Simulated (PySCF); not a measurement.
# What PBE and PBE0 cost for C7H6FN

C7H6FN (SMILES C=Nc1ccc(F)cc1) has 15 atoms, and is taken here as neutral and with spin multiplicity 1. A TDDFT calculation at the PBE0/def2-SVPD level (231 basis functions) needed 47 s in PySCF, on 1 thread of an Arm Neoverse V2.

Neighbour distances: C–F 1.35 Å, C–N 1.25 to 1.38 Å, C–C 1.38 to 1.40 Å, C–H 1.08 to 1.09 Å. TDDFT calculations with polarisability, run with PySCF 2.14.0 (with in-house routines). Settings: def2-SVPD (231 functions); density fitting. Each one ran with 1 thread of an Arm Neoverse V2.

| Method | Lowest singlet excitation (eV) | HOMO–LUMO gap (eV) | Wall time | Notes |
| --- | --- | --- | --- | --- |
| PBE | 3.86 | 3.29 | 44 s | 6 singlets and 5 triplets; Tamm–Dancoff |
| PBE0 | 4.12 | 5.36 | 47 s | 6 singlets and 2 triplets; also fields on a grid |

No ratio is drawn from the two times, since the runs differ in settings.

Each time is the wall time of a single run on a shared host, where other jobs can slow it. The results hold for the settings shown, and need not be converged.
